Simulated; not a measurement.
C5H4ClN at 2 levels of theory: results, times and hardware

C5H4ClN (SMILES C#CC=C(Cl)N=C) has 11 atoms, and is taken here as neutral and with spin multiplicity 1. A run at the r²SCAN-D4/def2-SVP level (122 basis functions) finished in 2.0 s, on 2 threads of an Intel Xeon at 2.7 GHz.

Neighbour distances: C–Cl 1.78 Å, C–N 1.26 to 1.35 Å, C–C 1.20 to 1.40 Å, C–H 1.05 to 1.09 Å. Single points, run with an electronic-structure code. Each run used 2 threads of an Intel Xeon at 2.7 GHz.

Method     Basis                     Energy (hartree)  Wall time  Notes
r²SCAN-D4  def2-SVP (122 functions)  −707.27169        2.0 s      no search from other starts
HF         STO-3G (43 functions)     −697.48991        0.30 s

No ratio is drawn from the two times, since the runs differ in settings.

The r²SCAN-D4/def2-SVP run was launched with:
    dft run input.yaml --threads 2 --pin off --max-ram 4350MiB --events-out events.jsonl --progress --plain --runs-dir runs

Each time is the wall time of a single run on a shared host, where other jobs can slow it. The times of the program are those of a development build of December 2026. Unless noted, its times include a search for a lower state from other starts. The results hold for the settings shown, and need not be converged.
